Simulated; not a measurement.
# CH2Al2 at 2 levels of theory: results, times and hardware

CH2Al2 (SMILES [CH2][Al+][Al]) has 5 atoms, and is taken here with a charge of +1 and with spin multiplicity 2. A run at the r²SCAN-D4/def2-SVP level (60 basis functions) needed 2.7 s, on 1 thread of an Intel Xeon Platinum 8488C (Sapphire Rapids).

Neighbour distances: Al–Al 2.67 Å, Al–C 1.91 Å, C–H 1.10 Å. Single points, computed with an electronic-structure code. Settings: unrestricted. Hardware for each run: 1 thread of an Intel Xeon Platinum 8488C (Sapphire Rapids).

| Method | Basis | Energy (hartree) | Wall time | Notes |
| --- | --- | --- | --- | --- |
| r²SCAN-D4 | def2-SVP (60 functions) | −523.53637 | 2.7 s | no search from other starts |
| HF | STO-3G (25 functions) | −516.40060 | 0.26 s |  |

No ratio is drawn from the two times, since the runs differ in settings. ⟨S²⟩ of the unrestricted determinant reaches 0.90, against 0.75 for a pure spin state.

The r²SCAN-D4/def2-SVP run was launched with `dft run input.yaml --threads 1 --pin off --max-ram 2610MiB --events-out events.jsonl --progress --plain --runs-dir runs`.

Each time is the wall time of a single run on a shared host, where other jobs can slow it. The times of the program are those of a development build of December 2026. Unless noted, its times include a search for a lower state from other starts. The results hold for the settings shown, and need not be converged.
